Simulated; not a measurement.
CHgN: results and run times by method

CHgN (SMILES N#[C][Hg]) has 3 atoms, and is taken here as neutral and with spin multiplicity 2. A geometry optimisation at the B2PLYP/def2-TZVPP level (121 basis functions) took 64 s, on 2 threads of an Intel Xeon at 2.5 GHz (Skylake/Cascade Lake). Every run below took under five minutes.

Neighbour distances at the start: Hg–C 2.13 Å, C–N 1.15 Å. Geometry optimisations, computed with an electronic-structure code. Settings: def2-TZVPP (121 functions); unrestricted; core potential. Each one ran with 2 threads of an Intel Xeon at 2.5 GHz (Skylake/Cascade Lake).

Method     Energy (hartree)  Dipole (D)  Wall time  Notes
PBE-D4     −246.25007        4.07        19 s
r²SCAN-D4  −246.33592        4.24        27 s
B3LYP-D4   −246.37985        4.56        24 s
B2PLYP     −246.12091        –           64 s       2 frozen orbitals

No ratio to PBE-D4 is drawn for r²SCAN-D4, B3LYP-D4 or B2PLYP, because of possibly different numbers of steps.

Neighbour distances at the start: Hg–C 2.12 Å, C–N 1.17 Å. Geometry optimisation, run with an electronic-structure code. Settings: aug-cc-pVTZ-PP-on-Hg_aug-cc-pVTZ; unrestricted; core potential. CCSD (6 frozen orbitals) took 3.3 min on 8 threads of an Intel Xeon 6975P-C (Granite Rapids). Result: energy −245.56084 hartree, correlation energy −0.73810 hartree.

The B2PLYP/def2-TZVPP run was launched with:
    dft run input.yaml --threads 2 --pin off --max-ram 5120MiB --backend cpu --events-out ev --progress --plain --runs-dir out

Times are wall-clock times, each measured once on a host shared with other jobs, which makes it rough. The program was a development build of December 2026, and later builds may differ in speed. Unless noted, its times include a search for a lower state from other starts. The results hold for the settings shown, and need not be converged.
